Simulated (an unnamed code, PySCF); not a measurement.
C4H10O2: results and run times by method

C4H10O2 (SMILES CC(O)CCO) has 16 atoms, and is taken here as neutral and with spin multiplicity 1. A run at the CCSD(T)/def2-TZVPP level (326 basis functions) finished in 6.0 s in the unnamed code, on one NVIDIA H100 GPU and 2 threads of an AMD EPYC 7R13 (Zen 3).

Neighbour distances: C–O 1.41 to 1.42 Å, C–C 1.52 Å, O–H 0.96 Å, C–H 1.09 to 1.10 Å. Single points, computed with the unnamed code. Hardware for each run: one NVIDIA H100 GPU and 2 threads of an AMD EPYC 7R13 (Zen 3).

Method      Basis                       Energy (hartree)  Correlation energy (hartree)  HOMO–LUMO gap (eV)  Dipole (D)  Wall time  Notes
LDA         def2-TZVPP (326 functions)  −306.43981        –                             5.87                –           1.8 s
revPBE-D4   def2-TZVPP (326 functions)  −308.94599        –                             5.94                –           1.8 s
B97M-V      def2-TZVPP (326 functions)  −308.96797        –                             6.60                –           2.7 s
r²SCAN-D4   def2-TZVPP (326 functions)  −308.84008        –                             6.96                2.31        2.4 s      also forces
HSE06-D4    def2-TZVPP (326 functions)  −308.64893        –                             7.59                –           2.1 s
PBE0-D4     def2-TZVPP (326 functions)  −308.66632        –                             8.37                –           1.7 s
r²SCAN0-D4  def2-TZVPP (326 functions)  −308.80632        –                             9.07                –           2.0 s
PBE-QIDH    def2-TZVPP (326 functions)  −308.61815        –                             –                   –           3.9 s      6 frozen orbitals
MP2         def2-QZVPP (642 functions)  −308.41484        −1.26403                      –                   –           3.8 s      6 frozen orbitals
RPA@PBE     def2-TZVPP (326 functions)  −308.97902        −1.90390                      –                   –           5.5 s      6 frozen orbitals
CCSD(T)     def2-TZVPP (326 functions)  −308.41032        −1.27411                      –                   –           6.0 s      6 frozen orbitals

No ratio to LDA/def2-TZVPP is drawn for the higher levels, because of different settings or a GPU on a shared host.

Another geometry was used too. Neighbour distances: C–O 1.41 Å, C–C 1.53 Å, O–H 0.96 Å, C–H 1.09 to 1.10 Å. No bond of normal length joins C4H9O2 and H, which come within 1.25 Å. The geometry need not be a minimum. Single points, computed with PySCF 2.14.0. Settings: 6-31G* (104 functions). Each run used 1 thread of an Intel Xeon at 2.7 GHz.

Method  Energy (hartree)  HOMO–LUMO gap (eV)  Dipole (D)  Notes
BLYP    −308.68964        4.22                2.33
r²SCAN  −308.64144        5.00                2.49
PBE0    −308.46946        7.17                2.54
B2PLYP  −308.47743        –                   –           6 frozen orbitals

The CCSD(T)/def2-TZVPP run was launched with:
    dft run in.yaml --threads 2 --pin off --events-out ev --progress --plain --max-ram 22528MiB --backend cuda --devices 0, --max-vram 18GiB

Times are wall-clock times, each measured once on a shared host, where other jobs can slow it. Other jobs may have used the GPU too. The unnamed code was a development build of December 2026, and later builds may differ in speed. Unless noted, its times include a search for a lower state from other starts. Results belong to these settings; their convergence is not shown here.
